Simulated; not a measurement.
# Timings for C4H10O: r²SCAN and PBE0

C4H10O (SMILES CC(C)(C)O) has 15 atoms, and is taken here as neutral and with spin multiplicity 3, which need not be its ground state. A run at the PBE0/def2-SVPD level (183 basis functions) finished in 8.1 s, on 2 threads of an Arm Neoverse V2. Every run below took under ten seconds.

Neighbour distances: C–O 1.43 Å, C–C 1.53 Å, O–H 0.97 Å, C–H 1.10 Å. Single point, computed with an electronic-structure code. Settings: def2-SVPD (183 functions); unrestricted. PBE0 took 8.1 s on 2 threads of an Arm Neoverse V2. Result: energy −232.99806 hartree.

Another geometry was used too. Neighbour distances: C–O 1.42 Å, C–C 1.53 Å, O–H 0.96 Å, C–H 1.09 Å. Single point, computed with an electronic-structure code. Settings: def2-SVP (120 functions); unrestricted; no search from other starts. r²SCAN-D4 took 4.5 s on 2 threads of an Arm Neoverse V2. Result: energy −233.10184 hartree.

The PBE0/def2-SVPD run was launched with `dft run input.yaml --threads 2 --pin off --max-ram 4350MiB --events-out events.jsonl --progress --plain --runs-dir runs`.

Times are wall-clock times, each measured once on a host shared with other jobs, which makes it rough. The times of the program are those of a development build of December 2026. Unless noted, its times include a search for a lower state from other starts. The results hold for the settings shown, and need not be converged.
